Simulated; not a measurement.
# C6H7BO at 2 levels of theory: results, times and hardware

C6H7BO (SMILES C=CC1=CBC(O)=C1) has 15 atoms, and is taken here as neutral and with spin multiplicity 1. A run at the r²SCAN-D4/def2-SVP level (147 basis functions) took 5.7 s, on 2 threads of an Intel Xeon at 2.5 GHz (Skylake/Cascade Lake). Every run below took under ten seconds.

Neighbour distances include: C–O 1.36 Å, C–C 1.33 to 1.48 Å, B–C 1.54 to 1.60 Å, O–H 0.97 Å. Single points, run with an electronic-structure code. Each one ran with 2 threads of an Intel Xeon at 2.5 GHz (Skylake/Cascade Lake).

| Method | Basis | Energy (hartree) | HOMO–LUMO gap (eV) | Wall time | Notes |
| --- | --- | --- | --- | --- | --- |
| r²SCAN-D4 | def2-SVP (147 functions) | −332.40322 | 1.40 | 5.7 s | no search from other starts |
| HF | STO-3G (47 functions) | −326.60297 | – | 0.92 s |  |

No cost ratio is given, since the runs differ in settings.

The r²SCAN-D4/def2-SVP run was launched with `dft run input.yaml --threads 2 --pin off --max-ram 5220MiB --events-out events.jsonl --progress --plain --runs-dir runs`.

Times are wall-clock times, each measured once on a host shared with other jobs, which makes it rough. The program was a development build of December 2026, and later builds may differ in speed. Unless noted, its times include a search for a lower state from other starts. The results hold for the settings shown, and need not be converged.
